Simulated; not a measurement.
# Na8Ta8O23 at 2 levels of theory: results, times and hardware

The system is a supercell of composition Na8Ta8O23 with a charge of +2 per cell. A run at the HSE06 level (39 atoms, 1×1×1 shifted k mesh) took 6.8 s, on one NVIDIA GB200 GPU and 8 threads of an Arm Neoverse V2.

Cell: 39 atoms, edges of 7.890 Å, angles of 90°, 12.60 Å³ per atom. Single point with forces, populations and analysis of states, computed with an electronic-structure code. Settings: plane waves to 420 eV with PAW; a 1×1×1 shifted k mesh; no spin polarisation; symmetry off. HSE06 took 6.8 s on one NVIDIA GB200 GPU and 8 threads of an Arm Neoverse V2. Result: gap 4.32 eV, largest force 0.184 eV/Å.

Starting cell: 39 atoms, edges of 7.890 Å, angles of 90°, 12.60 Å³ per atom. Its atoms' positions may differ from those above. Relaxation of the atoms, run with an electronic-structure code. Further output: populations. Settings: plane waves to 420 eV with PAW; a 1×1×1 shifted k mesh; spin-polarised; symmetry off. PBEsol took 5.2 s on one NVIDIA GB200 GPU and 8 threads of an Arm Neoverse V2. Result: gap 2.83 eV.

The HSE06 run was launched with `dft run in.yaml --threads 8 --pin off --max-ram 118750MiB --runs-dir r --events-out ev --progress --plain --backend cuda --devices 0, --max-vram 170GiB`.

Each time is the wall time of a single run on a shared host, where other jobs can slow it. Other jobs may have used the GPU too. The program was a development build of December 2026, and later builds may differ in speed. With spin, its times can include a search for a lower state. Gaps lie between the cell's highest filled and lowest empty level on the k mesh. The 1×1×1 mesh is coarse, and a denser one would cost more. Some runs may not have reached the lowest state. The results hold for the settings shown, and need not be converged.
